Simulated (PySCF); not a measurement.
# How long does ωB97X take for SmH2?

SmH2 has 3 atoms, and is taken here with a charge of +1 and with spin multiplicity 1. A run at the ωB97X level (43 basis functions) needed 1.0 s in PySCF, on 2 threads of an Arm Neoverse V1, building on an earlier run. Every run below took under ten seconds.

Neighbour distances: Sm–H 1.95 Å. Single points with forces, run with PySCF 2.14.0. Settings: Sm lcecp-1-SVP with ECP51, H def2-SVP (43 functions); density fitting; 5 f electrons in the core, outside the multiplicity; started from an earlier run. Each run used 2 threads of an Arm Neoverse V1.

| Method | Energy (hartree) | HOMO–LUMO gap (eV) | Wall time |
| --- | --- | --- | --- |
| HF | −35.15510 | 10.27 | 0.40 s |
| ωB97X | −35.59065 | 9.51 | 1.0 s |

No ratio is drawn from the two times, because of a start from an earlier run.

The ωB97X run was launched with `OMP_NUM_THREADS=2 python run.py`.

Each time is the wall time of a single run on a host shared with other jobs, which makes it rough. Results belong to these settings; their convergence is not shown here.
